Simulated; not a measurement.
# C3H6O3Si: results and run times by method

C3H6O3Si (SMILES O=C1CC(O[SiH3])O1) has 13 atoms, and is taken here as neutral and with spin multiplicity 1. A run at the r²SCAN-D4/def2-SVP level (132 basis functions) finished in 1.8 s, on 4 threads of an Arm Neoverse V1.

Neighbour distances include: Si–O 1.63 Å, C–O 1.18 to 1.44 Å, C–C 1.52 to 1.54 Å, Si–H 1.45 to 1.47 Å. Single points, run with an electronic-structure code. Hardware for each run: 4 threads of an Arm Neoverse V1.

| Method | Basis | Energy (hartree) | Wall time | Notes |
| --- | --- | --- | --- | --- |
| r²SCAN-D4 | def2-SVP (132 functions) | −632.54546 | 1.8 s | no search from other starts |
| HF | STO-3G (45 functions) | −622.83750 | 0.16 s |  |

No cost ratio is given, since the runs differ in settings.

The r²SCAN-D4/def2-SVP run was launched with `dft run input.yaml --threads 4 --pin off --max-ram 7830MiB --events-out events.jsonl --progress --plain --runs-dir runs`.

Each time is the wall time of a single run on a shared host, where other jobs can slow it. The times of the program are those of a development build of December 2026. Unless noted, its times include a search for a lower state from other starts. Results belong to these settings; their convergence is not shown here.
